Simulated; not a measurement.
# What HF and r²SCAN cost for GaSi2H5F

GaSi2H5F has 9 atoms, and is taken here with a charge of +1 and with spin multiplicity 1. A run at the r²SCAN-D4/def2-SVP level (107 basis functions) finished in 2.2 s, on 2 threads of an Arm Neoverse V2. Every run below took under ten seconds.

Neighbour distances: Ga–Si 2.89 Å, Si–F 1.72 Å, Si–H 1.45 to 1.49 Å. No bond of normal length joins SiH3F and GaSiH2, which come within 2.47 Å. Single points, computed with an electronic-structure code. Each one ran with 2 threads of an Arm Neoverse V2.
- r²SCAN-D4 (def2-SVP, 107 functions; no search from other starts): 2.2 s; energy −2605.79890 hartree, HOMO–LUMO gap 2.26 eV
- HF (STO-3G, 46 functions): 1.9 s; energy −2572.78143 hartree

No cost ratio is given, since the runs differ in settings.

The r²SCAN-D4/def2-SVP run was launched with `dft run input.yaml --threads 2 --pin off --max-ram 4350MiB --events-out events.jsonl --progress --plain --runs-dir runs`.

Each time is the wall time of a single run on a shared host, where other jobs can slow it. The program was a development build of December 2026, and later builds may differ in speed. Unless noted, its times include a search for a lower state from other starts. Results belong to these settings; their convergence is not shown here.
